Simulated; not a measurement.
# Ta3N: results and run times by method

The system is a crystal of composition Ta3N. A relaxation of cell and atoms at the HSE06 level (4 atoms, 6×6×2 k mesh) took 99 s, on one NVIDIA H100 GPU and 2 threads of an AMD EPYC 7R13 (Zen 3). Every run below took under ten minutes.

Starting cell: 4 atoms, space group P-3m1, edges of 3.032, 3.032 and 7.524 Å, angles of 90°, 90° and 120°, 14.98 Å³ per atom. Relaxations of cell and atoms, run with an electronic-structure code. Settings: no spin polarisation.
- PBE (plane waves to 420 eV with PAW; 18×18×6 mesh): 64 s on 1 thread of an Intel Xeon 6975P-C (Granite Rapids); relaxed volume 14.94 Å³/atom, no gap
- r²SCAN (plane waves to 500 eV with PAW; 18×18×6 mesh): 7.0 min on 1 thread of an Intel Xeon at 2.5 GHz (Skylake/Cascade Lake); relaxed volume 14.72 Å³/atom, no gap
- HSE06 (plane waves to 420 eV with PAW; 6×6×2 mesh): 99 s on one NVIDIA H100 GPU and 2 threads of an AMD EPYC 7R13 (Zen 3); relaxed volume 14.73 Å³/atom, no gap
- PBE0 (plane waves to 420 eV with PAW; 6×6×2 mesh; also fields on a grid): 1.8 min on one NVIDIA H100 GPU and 2 threads of an AMD EPYC 7R13 (Zen 3); relaxed volume 14.76 Å³/atom, no gap

No ratio to PBE is drawn for r²SCAN, HSE06 or PBE0, since the runs differ in hardware and settings.

The r²SCAN run was launched with `dft run input.yaml --threads 1 --pin off --max-ram 2560MiB --backend cpu --events-out ev --progress --plain --runs-dir out`.

Times are wall-clock times, each measured once on a shared host, where other jobs can slow it. Other jobs may have used the GPU too. The times of the program are those of a development build of December 2026. Results belong to these settings; their convergence is not shown here.
